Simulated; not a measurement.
# Timings for GeSiPH7: HF and r²SCAN

GeSiPH7 (SMILES [SiH3][PH2+][GeH2-]) has 10 atoms, and is taken here as neutral and with spin multiplicity 1. A run at the r²SCAN-D4/def2-SVP level (103 basis functions) took 1.2 s, on 2 threads of an Intel Xeon 6975P-C (Granite Rapids). Every run below took under ten seconds.

Neighbour distances include: Ge–P 2.38 Å, Si–P 2.25 Å, Ge–H 1.62 Å, P–H 1.39 Å. Single points, computed with an electronic-structure code. Hardware for each run: 2 threads of an Intel Xeon 6975P-C (Granite Rapids).
- r²SCAN-D4 (def2-SVP, 103 functions; no search from other starts): 1.2 s; energy −2711.49257 hartree, HOMO–LUMO gap 4.07 eV
- HF (STO-3G, 43 functions): 0.18 s; energy −2678.28002 hartree

No ratio is drawn from the two times, since the runs differ in settings.

The r²SCAN-D4/def2-SVP run was launched with `dft run input.yaml --threads 2 --pin off --max-ram 4350MiB --events-out events.jsonl --progress --plain --runs-dir runs`.

Times are wall-clock times, each measured once on a shared host, where other jobs can slow it. The program was a development build of December 2026, and later builds may differ in speed. Unless noted, its times include a search for a lower state from other starts. The results hold for the settings shown, and need not be converged.
